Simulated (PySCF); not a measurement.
# The cost of calculations on C6H11NO

C6H11NO (SMILES CC(=O)C=CN(C)C) has 19 atoms, and is taken here as neutral and with spin multiplicity 1. An NMR calculation at the PBE0/pcSseg-1 level (191 basis functions) needed 26 s in PySCF, on 1 thread of an Intel Xeon Platinum 8581C (Emerald Rapids).

Neighbour distances: C–O 1.22 Å, C–N 1.35 to 1.44 Å, C–C 1.36 to 1.51 Å, C–H 1.09 to 1.11 Å. NMR calculations, run with PySCF 2.14.0 (with in-house routines). Settings: pcSseg-1 (191 functions); density fitting; continuum solvent, chloroform. Hardware for each run: 1 thread of an Intel Xeon Platinum 8581C (Emerald Rapids).
- PBE0: 26 s; mean C shielding 90.8 ppm, mean H shielding 27.99 ppm, HOMO–LUMO gap 5.38 eV
- WP04: 25 s; mean C shielding 77.8 ppm, mean H shielding 28.39 ppm, HOMO–LUMO gap 4.41 eV
- ωB97X-D: 32 s; mean C shielding 89.7 ppm, mean H shielding 28.11 ppm, HOMO–LUMO gap 8.87 eV

Each time is the wall time of a single run on a host shared with other jobs, which makes it rough. The results hold for the settings shown, and need not be converged.
